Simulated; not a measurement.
The cost of calculations on Ga12N12

Ga12N12 has 24 atoms, and is taken here as neutral and with spin multiplicity 1. A run at the MP2/def2-SVP level (552 basis functions) finished in 10 s, on one NVIDIA H100 GPU and 4 threads of an AMD EPYC 7R13 (Zen 3), building on an earlier run. Every run below took under a minute.

Neighbour distances: Ga–Ga 2.62 Å, Ga–N 1.85 to 1.93 Å. Single points, computed with an electronic-structure code. Settings: no search from other starts; started from an earlier run. Hardware for each run: one NVIDIA H100 GPU and 4 threads of an AMD EPYC 7R13 (Zen 3).

Method      Basis                      Energy (hartree)  Correlation energy (hartree)  HOMO–LUMO gap (eV)  Wall time  Notes
PBE-D4      def2-TZVP (948 functions)  −23751.95336      –                             1.66                12 s       density fitting; also forces
r²SCAN-D4   def2-TZVP (948 functions)  −23755.66333      –                             2.06                11 s       density fitting
PBE0-D4     def2-TZVP (948 functions)  −23752.36629      –                             3.64                17 s       density fitting
r²SCAN0-D4  def2-TZVP (948 functions)  −23755.21263      –                             3.91                13 s       density fitting
MP2         def2-SVP (552 functions)   −23733.79861      −4.56971                      –                   10 s       120 frozen orbitals

No ratio to PBE-D4/def2-TZVP is drawn for the higher levels, since the runs differ in settings.

Another geometry was used too. Neighbour distances: Ga–Ga 2.25 to 3.05 Å, Ga–N 1.61 to 2.23 Å. The geometry need not be a minimum. Single point, run with an electronic-structure code. Settings: def2-mTZVP (660 functions); no search from other starts; density fitting; scalar-relativistic. PBE0-DH (120 frozen orbitals) took 16 s on one NVIDIA H100 GPU and 4 threads of an AMD EPYC 7R13 (Zen 3). Result: energy −23931.51167 hartree.

The MP2/def2-SVP run was launched with:
    dft run in.yaml --threads 4 --pin off --events-out ev --progress --plain --max-ram 66560MiB --backend cuda --devices 0, --max-vram 37GiB

Times are wall-clock times, each measured once on a host shared with other jobs, which makes it rough. Other jobs may have used the GPU too. The times of the program are those of a development build of December 2026. Results belong to these settings; their convergence is not shown here.
